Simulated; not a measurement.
# What HF and r²SCAN cost for CHB3

CHB3 (SMILES B1=[B-]2[B+]C12) has 5 atoms, and is taken here as neutral and with spin multiplicity 3, which need not be its ground state. A run at the r²SCAN-D4/def2-SVP level (61 basis functions) finished in 1.8 s, on 1 thread of an Arm Neoverse V2. Every run below took under ten seconds.

Neighbour distances: B–C 1.54 to 1.65 Å, B–B 1.54 Å, C–H 1.08 Å. Single points, computed with an electronic-structure code. Settings: unrestricted. Each one ran with 1 thread of an Arm Neoverse V2.
- r²SCAN-D4 (def2-SVP, 61 functions; no search from other starts): 1.8 s; energy −112.84414 hartree
- HF (STO-3G, 21 functions): 0.10 s; energy −110.80313 hartree

No ratio is drawn from the two times, since the runs differ in settings.

The r²SCAN-D4/def2-SVP run was launched with `dft run input.yaml --threads 1 --pin off --max-ram 2610MiB --events-out events.jsonl --progress --plain --runs-dir runs`.

Each time is the wall time of a single run on a shared host, where other jobs can slow it. The program was a development build of December 2026, and later builds may differ in speed. Unless noted, its times include a search for a lower state from other starts. Results belong to these settings; their convergence is not shown here.
